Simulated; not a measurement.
# MnCl2: results and run times by method

MnCl2 has 3 atoms, and is taken here with a charge of +1 and with spin multiplicity 1. A run at the CCSD(T)/def2-TZVPP level (148 basis functions) needed 59 s, on 4 threads of an Arm Neoverse V1, building on an earlier run. Every run below took under a minute.

Neighbour distances: Mn–Cl 2.16 Å. Single points, computed with an electronic-structure code. Each one ran with 4 threads of an Arm Neoverse V1.
- PBE-D4 (def2-TZVP, 119 functions; no search from other starts; started from an earlier run): 3.4 s; energy −2070.47127 hartree
- r²SCAN-D4 (def2-TZVP, 119 functions; no search from other starts; started from an earlier run): 29 s; energy −2070.97074 hartree, HOMO–LUMO gap 0.40 eV
- PBE0-D4 (def2-TZVP, 119 functions): 16 s; energy −2070.51190 hartree, HOMO–LUMO gap 3.30 eV
- CCSD(T) (def2-TZVPP, 148 functions; 15 frozen orbitals; no search from other starts; started from an earlier run): 59 s; energy −2069.37811 hartree, correlation energy −0.99893 hartree

No ratio to PBE-D4/def2-TZVP is drawn for r²SCAN-D4/def2-TZVP, PBE0-D4/def2-TZVP or CCSD(T)/def2-TZVPP, because of different settings or a start from an earlier run. The T1 diagnostic reaches 0.088, so coupled cluster is less dependable here than usual.

The CCSD(T)/def2-TZVPP run was launched with `dft run in.yaml --threads 4 --pin off --events-out ev --progress --plain --max-ram 3916MiB`.

Times are wall-clock times, each measured once on a shared host, where other jobs can slow it. The program was a development build of December 2026, and later builds may differ in speed. Unless noted, its times include a search for a lower state from other starts. Results belong to these settings; their convergence is not shown here.
